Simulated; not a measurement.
Timings for TiBr3: PBE, CCSD(T) and more

TiBr3 has 4 atoms, and is taken here with a charge of +1 and with spin multiplicity 1. A run at the CCSD(T)/def2-SVP level (127 basis functions) needed 22 s, on 4 threads of an Arm Neoverse V1, building on an earlier run. Every run below took under a minute.

Neighbour distances: Ti–Br 2.34 Å. Single points, run with an electronic-structure code. Settings: no search from other starts. Each one ran with 4 threads of an Arm Neoverse V1.

Method    Basis                      Energy (hartree)  Correlation energy (hartree)  HOMO–LUMO gap (eV)  Wall time  Notes
PBE-D4    def2-TZVP (189 functions)  −8570.45962       –                             1.73                2.5 s      started from an earlier run
B3LYP-D4  def2-TZVP (189 functions)  −8571.91526       –                             3.24                4.9 s      started from an earlier run
PBE0-D4   def2-TZVP (189 functions)  −8570.71202       –                             3.79                4.2 s
CCSD(T)   def2-SVP (127 functions)   −8565.48749       −1.05294                      –                   22 s       32 frozen orbitals; started from an earlier run

No ratio to PBE-D4/def2-TZVP is drawn for B3LYP-D4/def2-TZVP, PBE0-D4/def2-TZVP or CCSD(T)/def2-SVP, because of different settings or a start from an earlier run.

The CCSD(T)/def2-SVP run was launched with:
    dft run in.yaml --threads 4 --pin off --events-out ev --progress --plain --max-ram 4787MiB

Each time is the wall time of a single run on a host shared with other jobs, which makes it rough. The program was a development build of December 2026, and later builds may differ in speed. Results belong to these settings; their convergence is not shown here.
